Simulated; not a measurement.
How long does CCSDT(Q) take for CoNH2?

CoNH2 has 4 atoms, and is taken here as neutral and with spin multiplicity 3, which need not be its ground state. A run at the CCSDT(Q)/def2-SVP level (55 basis functions) took 79 s, on one NVIDIA H100 GPU and 2 threads of an AMD EPYC 7R13 (Zen 3). Every run below took under five minutes.

Neighbour distances: Co–N 1.81 Å, N–H 1.02 Å. Single points, computed with an electronic-structure code. Settings: def2-SVP (55 functions); unrestricted.

Method    Energy (hartree)  Correlation energy (hartree)  Dipole (D)  Wall time  Hardware                                            Notes
LDA       −1435.41423       –                             –           6.5 s      1 thread, AMD EPYC 7R13 (Zen 3)
PBE       −1438.13971       –                             –           22 s       1 thread, AMD EPYC 7R13 (Zen 3)
r²SCAN    −1438.40055       –                             1.55        54 s       1 thread, AMD EPYC 7R13 (Zen 3)                     also forces
HF        −1436.75055       –                             –           11 s       1 thread, AMD EPYC 7R13 (Zen 3)
B3LYP     −1438.48821       –                             –           20 s       1 thread, AMD EPYC 7R13 (Zen 3)
PBE0      −1438.14873       –                             1.81        30 s       1 thread, AMD EPYC 7R13 (Zen 3)                     also forces
ωB97M-V   −1438.34044       –                             2.05        56 s       1 thread, AMD EPYC 7R13 (Zen 3)                     also forces
B2PLYP    −1438.06749       –                             –           24 s       1 thread, AMD EPYC 7R13 (Zen 3)                     10 frozen orbitals
RPA@PBE   −1437.27222       −0.63479                      –           25 s       1 thread, AMD EPYC 7R13 (Zen 3)                     10 frozen orbitals
CCSDT(Q)  −1437.11746       −0.36690                      –           79 s       1 × NVIDIA H100 + 2 threads, AMD EPYC 7R13 (Zen 3)  10 frozen orbitals

No ratio to PBE is drawn for the higher levels, because of different hardware or settings or searches for a lower state. ⟨S²⟩ of the unrestricted determinant reaches 2.96, against 2.00 for a pure spin state. The T1 diagnostic reaches 0.078, so coupled cluster is less dependable here than usual.

The CCSDT(Q) run was launched with:
    dft run in.yaml --threads 2 --pin off --events-out ev --progress --plain --max-ram 24576MiB --backend cuda --devices 0, --max-vram 18GiB

Each time is the wall time of a single run on a host shared with other jobs, which makes it rough. Other jobs may have used the GPU too. The times of the program are those of a development build of December 2026. Unless noted, its times include a search for a lower state from other starts. The results hold for the settings shown, and need not be converged.
